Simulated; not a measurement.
# CH2BOSi at 6 levels of theory: results, times and hardware

CH2BOSi has 6 atoms, and is taken here as neutral and with spin multiplicity 2. A run at the CCSD(T)/def2-TZVPP level (163 basis functions) finished in 98 s, on 2 threads of an Arm Neoverse V2. Every run below took under five minutes.

Neighbour distances include: Si–O 2.04 Å, Si–C 1.75 Å, B–Si 2.28 Å, B–O 1.46 Å. Single points, computed with an electronic-structure code. Settings: def2-TZVPP (163 functions); unrestricted. Hardware for each run: 2 threads of an Arm Neoverse V2.

| Method | Energy (hartree) | Correlation energy (hartree) | Wall time | Notes |
| --- | --- | --- | --- | --- |
| PBE-D4 | −428.54375 | – | 3.4 s |  |
| r²SCAN-D4 | −428.75231 | – | 8.0 s |  |
| B3LYP-D4 | −428.88449 | – | 4.3 s |  |
| PBE0-D4 | −428.57255 | – | 4.4 s |  |
| ωB97M-V | −428.78951 | – | 14 s |  |
| CCSD(T) | −428.12057 | −0.62269 | 98 s | 8 frozen orbitals |

No ratio to PBE-D4 is drawn for the higher levels, because of different settings or searches for a lower state.

The CCSD(T) run was launched with `dft run in.yaml --threads 2 --pin off --events-out ev --progress --plain --max-ram 4352MiB`.

Times are wall-clock times, each measured once on a host shared with other jobs, which makes it rough. The times of the program are those of a development build of December 2026. Unless noted, its times include a search for a lower state from other starts. Results belong to these settings; their convergence is not shown here.
